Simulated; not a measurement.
# What HF and r²SCAN cost for C6H4BF

C6H4BF (SMILES C#CC1=CBC(F)=C1) has 12 atoms, and is taken here as neutral and with spin multiplicity 1. A run at the r²SCAN-D4/def2-SVP level (132 basis functions) needed 6.7 s, on 2 threads of an Intel Xeon at 2.5 GHz (Skylake/Cascade Lake).

Neighbour distances include: C–F 1.35 Å, C–C 1.20 to 1.50 Å, B–C 1.55 to 1.59 Å, C–H 1.05 to 1.08 Å. Single points, computed with an electronic-structure code. Each one ran with 2 threads of an Intel Xeon at 2.5 GHz (Skylake/Cascade Lake).

| Method | Basis | Energy (hartree) | HOMO–LUMO gap (eV) | Wall time | Notes |
| --- | --- | --- | --- | --- | --- |
| r²SCAN-D4 | def2-SVP (132 functions) | −355.13129 | 1.51 | 6.7 s | no search from other starts |
| HF | STO-3G (44 functions) | −349.00582 | – | 1.6 s |  |

No ratio is drawn from the two times, since the runs differ in settings.

The r²SCAN-D4/def2-SVP run was launched with `dft run input.yaml --threads 2 --pin off --max-ram 5220MiB --events-out events.jsonl --progress --plain --runs-dir runs`.

Each time is the wall time of a single run on a shared host, where other jobs can slow it. The program was a development build of December 2026, and later builds may differ in speed. Unless noted, its times include a search for a lower state from other starts. Results belong to these settings; their convergence is not shown here.
